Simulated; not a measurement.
# C3H4BN at 11 levels of theory: results, times and hardware

C3H4BN (SMILES C#CBN=C) has 9 atoms, and is taken here as neutral and with spin multiplicity 1. A run at the CCSD(T)/def2-TZVPP level (211 basis functions) needed 2.1 min, on 2 threads of an Intel Xeon at 2.7 GHz. Every run below took under five minutes.

Neighbour distances include: C–N 1.24 Å, C–C 1.21 Å, B–N 1.36 Å, B–C 1.53 Å. Single points, computed with an electronic-structure code. Each one ran with 2 threads of an Intel Xeon at 2.7 GHz.

| Method | Basis | Energy (hartree) | Correlation energy (hartree) | HOMO–LUMO gap (eV) | Dipole (D) | Wall time | Notes |
| --- | --- | --- | --- | --- | --- | --- | --- |
| LDA | def2-TZVPP (211 functions) | −194.52376 | – | 4.02 | – | 2.5 s |  |
| BLYP-D4 | def2-TZVPP (211 functions) | −196.28978 | – | 4.09 | – | 3.2 s |  |
| B97M-V | def2-TZVPP (211 functions) | −196.34561 | – | 4.68 | – | 13 s |  |
| r²SCAN-D4 | def2-TZVPP (211 functions) | −196.21948 | – | 4.54 | 2.18 | 6.5 s | also forces |
| HSE06-D4 | def2-TZVPP (211 functions) | −196.08371 | – | 5.63 | – | 4.7 s |  |
| PBE0-D4 | def2-TZVPP (211 functions) | −196.09513 | – | 6.41 | – | 4.7 s |  |
| ωB97X-V | def2-TZVPP (211 functions) | −196.27488 | – | 11.06 | – | 9.6 s |  |
| B2PLYP | def2-TZVPP (211 functions) | −196.17253 | – | – | – | 11 s | 5 frozen orbitals |
| MP2 | def2-QZVPP (405 functions) | −195.89579 | −0.80020 | – | – | 42 s | 5 frozen orbitals |
| RPA@PBE | def2-TZVPP (211 functions) | −196.25756 | −1.22089 | – | – | 9.1 s | 5 frozen orbitals |
| CCSD(T) | def2-TZVPP (211 functions) | −195.90448 | −0.81738 | – | – | 2.1 min | 5 frozen orbitals |

At the same numerical settings on the same kind of machine, B2PLYP/def2-TZVPP took about 4.5 times as long as LDA/def2-TZVPP, RPA@PBE/def2-TZVPP about 3.7 times and CCSD(T)/def2-TZVPP about 51 times. No ratio to LDA/def2-TZVPP is drawn for r²SCAN-D4/def2-TZVPP or MP2/def2-QZVPP, since the runs differ in settings.

The CCSD(T)/def2-TZVPP run was launched with `dft run in.yaml --threads 2 --pin off --events-out ev --progress --plain --max-ram 4352MiB`.

Each time is the wall time of a single run on a host shared with other jobs, which makes it rough. The program was a development build of December 2026, and later builds may differ in speed. Unless noted, its times include a search for a lower state from other starts. The results hold for the settings shown, and need not be converged.
